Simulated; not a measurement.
BN2H7O: results and run times by method

BN2H7O has 11 atoms, and is taken here as neutral and with spin multiplicity 1. A geometry optimisation at the CAM-B3LYP/def2-SVP level (91 basis functions) took 56 s, on 2 threads of an Arm Neoverse V1. Every run below took under a minute.

Neighbour distances at the start include: B–O 1.40 Å, B–N 1.41 to 1.42 Å, O–H 0.96 Å, N–H 1.01 Å. No bond of normal length joins BN2H5O and H2, which come within 2.22 Å. Geometry optimisation, run with an electronic-structure code. Settings: def2-SVP (91 functions). CAM-B3LYP took 56 s on 2 threads of an Arm Neoverse V1. Result: energy −213.64243 hartree, dipole 2.16 D.

Neighbour distances at the start include: B–O 1.38 Å, B–N 1.42 to 1.49 Å, O–H 0.96 Å, N–H 1.01 Å. No bond of normal length joins BN2H5O and H2, which come within 2.23 Å. Geometry optimisation, run with an electronic-structure code. Settings: def2-SVP (91 functions). r²SCAN-D4 took 21 s on 2 threads of an Intel Xeon Platinum 8581C (Emerald Rapids). Result: energy −213.61551 hartree, dipole 1.94 D.

The CAM-B3LYP run was launched with:
    dft run input.yaml --threads 2 --pin off --max-ram 3072MiB --backend cpu --events-out ev --progress --plain --runs-dir out

Each time is the wall time of a single run on a host shared with other jobs, which makes it rough. The times of the program are those of a development build of December 2026. Unless noted, its times include a search for a lower state from other starts. The results hold for the settings shown, and need not be converged.
